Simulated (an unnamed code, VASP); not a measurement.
How long does HSE06 take for Ge7Si5?

The system is an interface cell of composition Ge7Si5. A run at the HSE06 level (12 atoms, 4×4×1 k mesh) needed 14 s in the unnamed code, on one NVIDIA GB300 GPU and 8 threads of an Arm Neoverse V2.

Cell: 12 atoms, edges of 3.842, 3.842 and 16.985 Å, angles of 90°. Single point with forces, populations and analysis of states, run with the unnamed code. Settings: plane waves to 420 eV with PAW; a 4×4×1 k mesh; no spin polarisation. HSE06 took 14 s on one NVIDIA GB300 GPU and 8 threads of an Arm Neoverse V2. Result: gap 0.84 eV, largest force 0.009 eV/Å.

The cell is the same as above. Single point with forces and stress, computed with VASP 6.6.1. Settings: plane waves to 410 eV with PAW (Ge_d, Si); a 6×6×1 k mesh; no spin polarisation; PBEsol with 1 MPI rank on a virtual AMD Turin. Result: gap 0.22 eV, largest force 0.006 eV/Å.

A busy host probably lengthened the run of PBEsol.

The HSE06 run was launched with:
    dft run in.yaml --threads 8 --pin off --max-ram 118750MiB --runs-dir r --events-out ev --progress --plain --backend cuda --devices 0,

Times are wall-clock times, each measured once on a shared host, where other jobs can slow it. Other jobs may have used the GPU too. The unnamed code was a development build of December 2026, and later builds may differ in speed. Gaps lie between the cell's highest filled and lowest empty level on the k mesh. The results hold for the settings shown, and need not be converged.
